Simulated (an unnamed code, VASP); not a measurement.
Timings for CrSO: PBE, HSE06 and more

The system is a slab of composition CrSO. A run at the HSE06 level (3 atoms, 9×9×1 k mesh) took 49 s in the unnamed code, on 4 threads of an AMD EPYC 9R45 (Zen 5).

Cell: 3 atoms, edges of 2.819, 2.819 and 29.435 Å, angles of 90°, 90° and 120°. Single points with forces, stress and bands on a path, computed with the unnamed code. Settings: no spin polarisation. Hardware for each run: 4 threads of an AMD EPYC 9R45 (Zen 5).

Method  Basis        k mesh   Gap (eV)  Largest force (eV/Å)  Wall time  Notes
PBE     PAW, 420 eV  12×12×1  0.18      0.367                 1.2 s
r²SCAN  PAW, 500 eV  12×12×1  0.19      0.001                 2.6 s      also fields on a grid
HF      PAW, 420 eV  9×9×1    7.49      2.609                 68 s       also fields on a grid
HSE06   PAW, 420 eV  9×9×1    0.64      0.527                 49 s
PBE0    PAW, 420 eV  9×9×1    1.34      0.550                 49 s

No ratio to PBE is drawn for r²SCAN, HSE06 or PBE0, since the runs differ in settings.

The cell is the same as above. Single points with forces and stress, run with VASP 6.6.1. Settings: plane waves to 520 eV with PAW (Cr_pv, O, S); no spin polarisation.

Method  k mesh   Gap (eV)  Largest force (eV/Å)
PBE     12×12×1  0.17      0.442
r²SCAN  12×12×1  0.18      0.093
HSE06   9×9×1    0.62      0.555

The starting cell is the same as above. Relaxation of the atoms and part of the cell, computed with the unnamed code. Settings: plane waves to 420 eV with PAW; a 6×6×1 k mesh; no spin polarisation. HSE06 took 75 s on 4 threads of an AMD EPYC 9R45 (Zen 5). Result: gap 0.75 eV.

Another structure of this composition, at the start: 3 atoms, edges of 2.920, 2.920 and 29.044 Å, angles of 90°, 90° and 120°. Relaxations of the atoms and part of the cell, run with the unnamed code. Settings: a 12×12×1 k mesh; no spin polarisation. Hardware for each run: 4 threads of an Arm Neoverse V2.

Method  Basis        Gap (eV)  Wall time  Notes
PBEsol  PAW, 420 eV  none      16 s       also fields on a grid
r²SCAN  PAW, 500 eV  none      23 s

No cost ratio is given, since the runs differ in settings.

The HSE06 (unnamed code, single point) run was launched with:
    dft run input.yaml --threads 4 --pin off --max-ram 5529MiB --backend cpu --events-out ev --progress --plain --runs-dir out

Times are wall-clock times, each measured once on a shared host, where other jobs can slow it. The unnamed code was a development build of December 2026, and later builds may differ in speed. Gaps lie between the cell's highest filled and lowest empty level on the k mesh. The results hold for the settings shown, and need not be converged.
